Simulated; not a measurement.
# LiSiN: results and run times by method

LiSiN (SMILES [Li][Si]#N) has 3 atoms, and is taken here as neutral and with spin multiplicity 1. A run at the CCSD(T)/def2-TZVPP level (92 basis functions) needed 1.4 s, on 1 thread of an AMD EPYC 9R45 (Zen 5). Every run below took under ten seconds.

Neighbour distances: Si–N 1.57 Å, Li–Si 2.42 Å. Single points, computed with an electronic-structure code. Hardware for each run: 1 thread of an AMD EPYC 9R45 (Zen 5).

| Method | Basis | Energy (hartree) | Correlation energy (hartree) | HOMO–LUMO gap (eV) | Dipole (D) | Wall time | Notes |
| --- | --- | --- | --- | --- | --- | --- | --- |
| PBE0 | def2-TZVPD (97 functions) | −351.50680 | – | 3.83 | 12.28 | 0.76 s | also forces |
| CCSD(T) | def2-TZVPP (92 functions) | −351.15903 | −0.40025 | – | – | 1.4 s | 6 frozen orbitals |

No cost ratio is given, since the runs differ in settings.

Another geometry was used too. Neighbour distances: Si–N 1.57 Å, Li–Si 2.45 Å. Single point, run with an electronic-structure code. Settings: def2-SVP (41 functions); no search from other starts. r²SCAN-D4 took 0.48 s on 1 thread of an AMD EPYC 9R45 (Zen 5). Result: energy −351.47979 hartree.

The CCSD(T)/def2-TZVPP run was launched with `dft run input.yaml --threads 1 --pin off --max-ram 2610MiB --events-out events.jsonl --progress --plain --runs-dir runs`.

Each time is the wall time of a single run on a shared host, where other jobs can slow it. The times of the program are those of a development build of December 2026. Unless noted, its times include a search for a lower state from other starts. The results hold for the settings shown, and need not be converged.
